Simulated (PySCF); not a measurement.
# The cost of calculations on C7H9F3S

C7H9F3S (SMILES CC1CC(=S)CC1C(F)(F)F) has 20 atoms, and is taken here as neutral and with spin multiplicity 1. An NMR calculation at the PBE0/pcSseg-1 level (239 basis functions) took 2.0 min in PySCF, on 1 thread of an Intel Xeon at 2.5 GHz. Every run below took under five minutes.

Neighbour distances: C–S 1.62 Å, C–F 1.34 Å, C–C 1.51 to 1.54 Å, C–H 1.10 to 1.11 Å. NMR calculations, run with PySCF 2.14.0 (with in-house routines). Settings: density fitting.

| Method | Basis | Mean C shielding (ppm) | Mean H shielding (ppm) | HOMO–LUMO gap (eV) | Wall time | Hardware | Notes |
| --- | --- | --- | --- | --- | --- | --- | --- |
| PBE0 | pcSseg-1 (239 functions) | 93.0 | 28.87 | 4.46 | 2.0 min | 1 thread, Intel Xeon at 2.5 GHz | continuum solvent, dichloromethane |
| ωB97X-D | pcSseg-2 (529 functions) | 90.8 | 29.03 | 7.91 | 4.0 min | 2 threads, Intel Xeon Platinum 8259CL (Cascade Lake) |  |

No ratio is drawn from the two times, since the runs differ in hardware and settings.

Times are wall-clock times, each measured once on a host shared with other jobs, which makes it rough. The results hold for the settings shown, and need not be converged.
